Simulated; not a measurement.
# CHAlBF at 4 levels of theory: results, times and hardware

CHAlBF (SMILES FB=[C][AlH+]) has 5 atoms, and is taken here with a charge of +1 and with spin multiplicity 2. A run at the MP2/def2-TZVPP level (149 basis functions) needed 7.2 s, on 1 thread of an Intel Xeon 6975P-C (Granite Rapids). Every run below took under a minute.

Neighbour distances: Al–C 1.81 Å, B–F 1.26 Å, B–C 1.40 Å, Al–H 1.55 Å. Single points, run with an electronic-structure code. Settings: unrestricted. Each run used 1 thread of an Intel Xeon 6975P-C (Granite Rapids).

| Method | Basis | Energy (hartree) | Correlation energy (hartree) | Wall time | Notes |
| --- | --- | --- | --- | --- | --- |
| PBE0 | def2-TZVPD (166 functions) | −405.26028 | – | 10 s | also forces |
| MP2 | def2-TZVPP (149 functions) | −404.76814 | −0.49627 | 7.2 s | 8 frozen orbitals |
| CCSD(T) | def2-SVP (65 functions) | −404.41952 | −0.42806 | 2.8 s | 8 frozen orbitals |

No ratio to PBE0/def2-TZVPD is drawn for MP2/def2-TZVPP or CCSD(T)/def2-SVP, since the runs differ in settings.

Another geometry was used too. Neighbour distances: Al–C 1.89 Å, B–F 1.25 Å, B–C 1.42 Å, Al–H 1.54 Å. Single point, run with an electronic-structure code. Settings: def2-SVP (65 functions); unrestricted; no search from other starts. r²SCAN-D4 took 2.2 s on 1 thread of an Intel Xeon 6975P-C (Granite Rapids). Result: energy −405.16336 hartree.

The MP2/def2-TZVPP run was launched with `dft run input.yaml --threads 1 --pin off --max-ram 2610MiB --events-out events.jsonl --progress --plain --runs-dir runs`.

Each time is the wall time of a single run on a shared host, where other jobs can slow it. The times of the program are those of a development build of December 2026. Unless noted, its times include a search for a lower state from other starts. The results hold for the settings shown, and need not be converged.
